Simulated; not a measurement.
# What PBE and r²SCAN cost for Co3Br6

Co3Br6 has 9 atoms, and is taken here as neutral and with spin multiplicity 4, which need not be its ground state. A run at the r²SCAN-D4/def2-SVP level (285 basis functions) took 4.8 min, on 4 threads of an Arm Neoverse V2, building on an earlier run. Every run below took under five minutes.

Neighbour distances: Co–Br 2.25 to 2.54 Å, Co–Co 2.45 to 2.48 Å. Single points, run with an electronic-structure code. Settings: unrestricted; no search from other starts. Hardware for each run: 4 threads of an Arm Neoverse V2.

| Method | Basis | Energy (hartree) | Wall time | Notes |
| --- | --- | --- | --- | --- |
| PBE-D4 | def2-SVP (285 functions) | −19588.23932 | 63 s | started from an earlier run |
| r²SCAN-D4 | def2-SVP (285 functions) | −19591.19590 | 4.8 min | started from an earlier run |
| HF | STO-3G (162 functions) | −19367.44244 | 3.2 min |  |

No ratio to PBE-D4/def2-SVP is drawn for r²SCAN-D4/def2-SVP, because of a start from an earlier run. ⟨S²⟩ of the unrestricted determinant reaches 9.45, against 3.75 for a pure spin state.

The r²SCAN-D4/def2-SVP run was launched with `dft run in.yaml --threads 4 --pin off --events-out ev --progress --plain --max-ram 6963MiB`.

Times are wall-clock times, each measured once on a shared host, where other jobs can slow it. The times of the program are those of a development build of December 2026. Results belong to these settings; their convergence is not shown here.
